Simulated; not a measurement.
# GaBHS: results and run times by method

GaBHS has 4 atoms, and is taken here as neutral and with spin multiplicity 2. A run at the CCSDT(Q)/cc-pVDZ level (64 basis functions) took 2.9 min, on 1 thread of an AMD EPYC 7B13 (Zen 3). Every run below took under five minutes.

Neighbour distances: Ga–S 2.36 Å, Ga–B 2.36 Å, B–S 1.70 Å, Ga–H 1.60 Å. Single points, run with an electronic-structure code. Settings: cc-pVDZ (64 functions). Each run used 1 thread of an AMD EPYC 7B13 (Zen 3).

| Method | Energy (hartree) | Correlation energy (hartree) | Wall time | Notes |
| --- | --- | --- | --- | --- |
| BLYP | −2348.43579 | – | 4.0 s | unrestricted |
| PBE | −2347.87488 | – | 4.6 s | unrestricted |
| r²SCAN | −2348.32291 | – | 9.5 s | unrestricted |
| HF | −2345.94677 | – | 2.9 s | unrestricted |
| B3LYP | −2348.44713 | – | 5.5 s | unrestricted |
| PBE0 | −2347.95040 | – | 6.0 s | unrestricted |
| ωB97M-V | −2348.24638 | – | 14 s | unrestricted |
| B2PLYP | −2347.79187 | – | 7.0 s | 20 frozen orbitals; unrestricted |
| RPA@PBE | −2346.35487 | −0.45409 | 7.5 s | 20 frozen orbitals; unrestricted |
| SC-NEVPT2(9,9) | −2346.18986 | – | 13 s | frozen core; restricted open-shell |
| CCSD(T) | −2346.23499 | −0.28821 | 24 s | 20 frozen orbitals; unrestricted |
| CCSDT(Q) | −2346.23823 | −0.29145 | 2.9 min | 20 frozen orbitals; unrestricted |

No ratio to PBE is drawn for the higher levels, because of different settings or searches for a lower state. ⟨S²⟩ of the unrestricted determinant reaches 1.16, against 0.75 for a pure spin state. CCSDT(Q) lies 3.24 millihartree below CCSD(T). The T1 diagnostic reaches 0.076, so coupled cluster is less dependable here than usual.

The CCSDT(Q) run was launched with `dft run in.yaml --threads 1 --pin off --events-out ev --progress --plain --max-ram 2393MiB`.

Each time is the wall time of a single run on a host shared with other jobs, which makes it rough. The program was a development build of December 2026, and later builds may differ in speed. Unless noted, its times include a search for a lower state from other starts. The results hold for the settings shown, and need not be converged.
